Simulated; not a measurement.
# C3H2NNa at 2 levels of theory: results, times and hardware

C3H2NNa has 7 atoms, and is taken here as neutral and with spin multiplicity 1. A run at the r²SCAN-D4/def2-SVP level (81 basis functions) finished in 1.3 s, on 1 thread of an Intel Xeon 6975P-C (Granite Rapids). Every run below took under ten seconds.

Neighbour distances include: Na–N 2.56 Å, Na–C 2.32 to 2.61 Å, C–N 1.28 Å, C–C 1.23 Å. Single points, computed with an electronic-structure code. Hardware for each run: 1 thread of an Intel Xeon 6975P-C (Granite Rapids).

| Method | Basis | Energy (hartree) | Wall time | Notes |
| --- | --- | --- | --- | --- |
| r²SCAN-D4 | def2-SVP (81 functions) | −332.12850 | 1.3 s | no search from other starts |
| HF | STO-3G (31 functions) | −326.77785 | 0.14 s |  |

No cost ratio is given, since the runs differ in settings.

The r²SCAN-D4/def2-SVP run was launched with `dft run input.yaml --threads 1 --pin off --max-ram 2610MiB --events-out events.jsonl --progress --plain --runs-dir runs`.

Each time is the wall time of a single run on a shared host, where other jobs can slow it. The program was a development build of December 2026, and later builds may differ in speed. Unless noted, its times include a search for a lower state from other starts. Results belong to these settings; their convergence is not shown here.
